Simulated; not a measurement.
# C4H5ClF2O2: results and run times by method

C4H5ClF2O2 (SMILES COC=C(Cl)OC(F)F) has 14 atoms, and is taken here as neutral and with spin multiplicity 1. A run at the r²SCAN-D4/def2-SVP level (155 basis functions) took 2.3 s, on 4 threads of an Arm Neoverse V1. Every run below took under ten seconds.

Neighbour distances include: C–Cl 1.74 Å, C–F 1.33 to 1.36 Å, C–O 1.34 to 1.42 Å, C–C 1.33 Å. Single points, run with an electronic-structure code. Each run used 4 threads of an Arm Neoverse V1.
- r²SCAN-D4 (def2-SVP, 155 functions; no search from other starts): 2.3 s; energy −964.91918 hartree
- HF (STO-3G, 54 functions): 0.26 s; energy −950.82710 hartree

No ratio is drawn from the two times, since the runs differ in settings.

The r²SCAN-D4/def2-SVP run was launched with `dft run input.yaml --threads 4 --pin off --max-ram 7830MiB --events-out events.jsonl --progress --plain --runs-dir runs`.

Each time is the wall time of a single run on a host shared with other jobs, which makes it rough. The program was a development build of December 2026, and later builds may differ in speed. Unless noted, its times include a search for a lower state from other starts. The results hold for the settings shown, and need not be converged.
